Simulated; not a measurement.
What HF and r²SCAN cost for C4H10P2Si

C4H10P2Si (SMILES CC=CP=PC[SiH3]) has 17 atoms, and is taken here as neutral and with spin multiplicity 1. A run at the r²SCAN-D4/def2-SVP level (160 basis functions) took 2.7 s, on 4 threads of an Arm Neoverse V1.

Neighbour distances include: P–P 2.04 Å, C–P 1.82 to 1.86 Å, Si–C 1.91 Å, C–C 1.33 to 1.49 Å. Single points, computed with an electronic-structure code. Each run used 4 threads of an Arm Neoverse V1.

Method     Basis                     Energy (hartree)  Wall time  Notes
r²SCAN-D4  def2-SVP (160 functions)  −1130.00841       2.7 s      no search from other starts
HF         STO-3G (57 functions)     −1114.80834       0.28 s

No ratio is drawn from the two times, since the runs differ in settings.

The r²SCAN-D4/def2-SVP run was launched with:
    dft run input.yaml --threads 4 --pin off --max-ram 7830MiB --events-out events.jsonl --progress --plain --runs-dir runs

Each time is the wall time of a single run on a host shared with other jobs, which makes it rough. The program was a development build of December 2026, and later builds may differ in speed. Unless noted, its times include a search for a lower state from other starts. Results belong to these settings; their convergence is not shown here.
